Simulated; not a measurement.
# The cost of calculations on Cd6O6

Cd6O6 has 12 atoms, and is taken here with a charge of +1 and with spin multiplicity 2. A run at the PBE0-D4/def2-SVP level (270 basis functions) finished in 1.8 min, on 4 threads of an Arm Neoverse V1. Every run below took under five minutes.

Neighbour distances: Cd–Cd 3.02 to 3.37 Å, Cd–O 2.10 to 2.29 Å. Single points, run with an electronic-structure code. Settings: def2-SVP (270 functions); unrestricted; no search from other starts; core potential. Hardware for each run: 4 threads of an Arm Neoverse V1.

| Method | Energy (hartree) | Wall time | Notes |
| --- | --- | --- | --- |
| PBE-D4 | −1456.71556 | 60 s | started from an earlier run |
| PBE0-D4 | −1456.58639 | 1.8 min |  |

No cost ratio is given, since the runs differ in settings.

The PBE0-D4 run was launched with `dft run in.yaml --threads 4 --pin off --events-out ev --progress --plain --max-ram 6963MiB`.

Times are wall-clock times, each measured once on a shared host, where other jobs can slow it. The program was a development build of December 2026, and later builds may differ in speed. The results hold for the settings shown, and need not be converged.
